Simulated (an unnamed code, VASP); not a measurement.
CAs: results and run times by method

The system is a crystal of composition CAs. A relaxation of cell and atoms at the r²SCAN level (2 atoms, 6×6×6 k mesh) needed 11 s in the unnamed code, on 1 thread of an Arm Neoverse V1.

Starting cell: 2 atoms, space group Fm-3m, edges of 3.393 Å, angles of 60°, 13.81 Å³ per atom. Relaxation of cell and atoms, computed with the unnamed code. Settings: plane waves to 500 eV with PAW; a 6×6×6 k mesh; no spin polarisation. r²SCAN took 11 s on 1 thread of an Arm Neoverse V1. Result: relaxed volume 11.00 Å³/atom, no gap.

Another cell: 2 atoms, space group Fm-3m, edges of 3.169 Å, angles of 60°, 11.25 Å³ per atom. Single point, run with VASP 6.6.1. Settings: plane waves to 600 eV with PAW (As, C); an 8×8×8 k mesh; no spin polarisation; PBE. Result: no gap, pressure 0.0 GPa.

A busy host probably lengthened the run of PBE.

The r²SCAN run was launched with:
    dft run input.yaml --threads 1 --pin off --max-ram 2560MiB --backend cpu --events-out ev --progress --plain --runs-dir out

Each time is the wall time of a single run on a shared host, where other jobs can slow it. The times of the unnamed code are those of a development build of December 2026. Results belong to these settings; their convergence is not shown here.
